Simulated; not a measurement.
# Ba3Y at 2 levels of theory: results, times and hardware

The system is a crystal of composition Ba3Y. A relaxation of cell and atoms at the r²SCAN level (4 atoms, 8×8×8 k mesh) finished in 72 s, on 1 thread of an Arm Neoverse V2. Every run below took under five minutes.

Starting cell: 4 atoms, space group Fm-3m, edges of 6.802 Å, angles of 60°, 55.63 Å³ per atom. Relaxations of cell and atoms, run with an electronic-structure code. Settings: an 8×8×8 k mesh; no spin polarisation.

| Method | Basis | Relaxed volume (Å³/atom) | Gap (eV) | Wall time | Hardware |
| --- | --- | --- | --- | --- | --- |
| PBE | PAW, 420 eV | 51.44 | none | 65 s | 1 thread, Intel Xeon Platinum 8259CL (Cascade Lake) |
| r²SCAN | PAW, 500 eV | 52.37 | none | 72 s | 1 thread, Arm Neoverse V2 |

No ratio is drawn from the two times, since the runs differ in hardware and settings.

The r²SCAN run was launched with `dft run input.yaml --threads 1 --pin off --max-ram 3072MiB --backend cpu --events-out ev --progress --plain --runs-dir out`.

Times are wall-clock times, each measured once on a host shared with other jobs, which makes it rough. The program was a development build of December 2026, and later builds may differ in speed. The results hold for the settings shown, and need not be converged.
